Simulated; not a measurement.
# C3H7BO: results and run times by method

C3H7BO (SMILES BC=C(C)O) has 12 atoms, and is taken here as neutral and with spin multiplicity 1. A run at the CCSD(T)/def2-TZVPP level (253 basis functions) took 35 s, on 4 threads of an AMD EPYC 9R45 (Zen 5).

Neighbour distances include: C–O 1.34 Å, C–C 1.36 to 1.49 Å, B–C 1.51 Å, O–H 0.96 Å. Single points, computed with an electronic-structure code. Each one ran with 4 threads of an AMD EPYC 9R45 (Zen 5).

| Method | Basis | Energy (hartree) | Correlation energy (hartree) | HOMO–LUMO gap (eV) | Dipole (D) | Wall time | Notes |
| --- | --- | --- | --- | --- | --- | --- | --- |
| PBE-D4 | def2-TZVPP (253 functions) | −218.38337 | – | 3.84 | 3.88 | 0.95 s | also forces |
| r²SCAN-D4 | def2-TZVPP (253 functions) | −218.53652 | – | 4.26 | 3.86 | 1.4 s | also forces |
| B3LYP-D4 | def2-TZVPP (253 functions) | −218.69003 | – | 5.38 | 3.73 | 1.4 s | also forces |
| PBE0-D4 | def2-TZVPP (253 functions) | −218.40529 | – | 5.80 | – | 0.85 s |  |
| ωB97X-V | def2-TZVPP (253 functions) | −218.59601 | – | 10.13 | – | 2.2 s |  |
| B2PLYP | def2-TZVPP (253 functions) | −218.47597 | – | – | – | 1.8 s | 5 frozen orbitals |
| MP2 | def2-QZVPP (495 functions) | −218.19127 | −0.89406 | – | – | 7.0 s | 5 frozen orbitals |
| CCSD(T) | def2-TZVPP (253 functions) | −218.19986 | −0.91286 | – | – | 35 s | 5 frozen orbitals |

On like hardware and at like settings, B2PLYP/def2-TZVPP took about 0.78 times as long as ωB97X-V/def2-TZVPP, and CCSD(T)/def2-TZVPP about 16 times. A ratio under one can come from fewer iterations or a quieter host. No ratio to ωB97X-V/def2-TZVPP is drawn for MP2/def2-QZVPP, since the runs differ in settings.

The CCSD(T)/def2-TZVPP run was launched with `dft run in.yaml --threads 4 --pin off --events-out ev --progress --plain --max-ram 10444MiB`.

Each time is the wall time of a single run on a shared host, where other jobs can slow it. The times of the program are those of a development build of December 2026. Unless noted, its times include a search for a lower state from other starts. The results hold for the settings shown, and need not be converged.
